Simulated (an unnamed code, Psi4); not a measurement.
# CH6GeSe at 13 levels of theory: results, times and hardware

CH6GeSe (SMILES C[Se][GeH3]) has 9 atoms, and is taken here as neutral and with spin multiplicity 1. A run at the CCSD(T)/def2-TZVPP level (211 basis functions) took 1.9 min in the unnamed code, on 4 threads of an Arm Neoverse V1.

Neighbour distances: Ge–Se 2.34 Å, C–Se 1.96 Å, Ge–H 1.53 to 1.54 Å, C–H 1.09 Å. Single points, run with the unnamed code. Each one ran with 4 threads of an Arm Neoverse V1.

| Method | Basis | Energy (hartree) | Correlation energy (hartree) | HOMO–LUMO gap (eV) | Dipole (D) | Wall time | Notes |
| --- | --- | --- | --- | --- | --- | --- | --- |
| BLYP-D4 | def2-TZVPP (211 functions) | −4520.37184 | – | 4.22 | – | 1.8 s |  |
| revPBE-D4 | def2-TZVPP (211 functions) | −4519.94741 | – | 4.35 | – | 1.7 s |  |
| B97M-V | def2-TZVPP (211 functions) | −4519.47770 | – | 4.89 | – | 9.5 s |  |
| r²SCAN-D4 | def2-TZVPP (211 functions) | −4520.25518 | – | 4.82 | 1.40 | 4.5 s | also forces |
| HSE06-D4 | def2-TZVPP (211 functions) | −4519.70829 | – | 5.52 | – | 3.3 s |  |
| PBE0-D4 | def2-TZVPP (211 functions) | −4519.70812 | – | 6.29 | – | 3.5 s |  |
| r²SCAN0-D4 | def2-TZVPP (211 functions) | −4520.22704 | – | 6.61 | – | 4.9 s |  |
| B2PLYP | def2-TZVPP (211 functions) | −4519.50934 | – | – | – | 4.9 s | 19 frozen orbitals |
| MP2 | def2-QZVPP (415 functions) | −4517.99161 | −1.29699 | – | – | 20 s | 19 frozen orbitals |
| RPA@PBE | def2-TZVPP (211 functions) | −4517.70745 | −1.16128 | – | – | 3.8 s | 19 frozen orbitals |
| CCSD(T) | def2-TZVPP (211 functions) | −4517.37918 | −0.77610 | – | – | 1.9 min | 19 frozen orbitals |

With matching settings and hardware, B2PLYP/def2-TZVPP took about 2.7 times as long as BLYP-D4/def2-TZVPP, RPA@PBE/def2-TZVPP about 2.1 times and CCSD(T)/def2-TZVPP about 65 times. No ratio to BLYP-D4/def2-TZVPP is drawn for r²SCAN-D4/def2-TZVPP or MP2/def2-QZVPP, since the runs differ in settings.

Neighbour distances: Ge–Se 2.34 Å, C–Se 1.96 Å, Ge–H 1.53 to 1.54 Å, C–H 1.09 Å. Single points, run with Psi4 1.11. Settings: density fitting. Hardware for each run: 2 threads of an AMD EPYC 7R43 (Zen 3).

| Method | Basis | Energy (hartree) | Correlation energy (hartree) | HOMO–LUMO gap (eV) | Dipole (D) | Notes |
| --- | --- | --- | --- | --- | --- | --- |
| PBE-D4 | def2-TZVPP (211 functions) | −4519.56503 | – | 4.30 | 1.29 |  |
| ωB97M-V | def2-TZVPP (211 functions) | −4520.01107 | – | 10.24 | 1.33 |  |
| MP2 | def2-QZVPP (415 functions) | −4517.99122 | −1.29668 | – | – | 19 frozen orbitals; density fitting for correlation |
| CCSD(T) | def2-TZVPP (211 functions) | −4517.37968 | −0.77668 | – | – | 19 frozen orbitals; density fitting for correlation |

No ratio to PBE-D4/def2-TZVPP is drawn for ωB97M-V/def2-TZVPP, MP2/def2-QZVPP or CCSD(T)/def2-TZVPP, since the runs differ in settings.

The CCSD(T)/def2-TZVPP (unnamed code) run was launched with `dft run in.yaml --threads 4 --pin off --events-out ev --progress --plain --max-ram 10444MiB`.

Each time is the wall time of a single run on a shared host, where other jobs can slow it. The times of the unnamed code are those of a development build of December 2026. Unless noted, its times include a search for a lower state from other starts. Results belong to these settings; their convergence is not shown here.
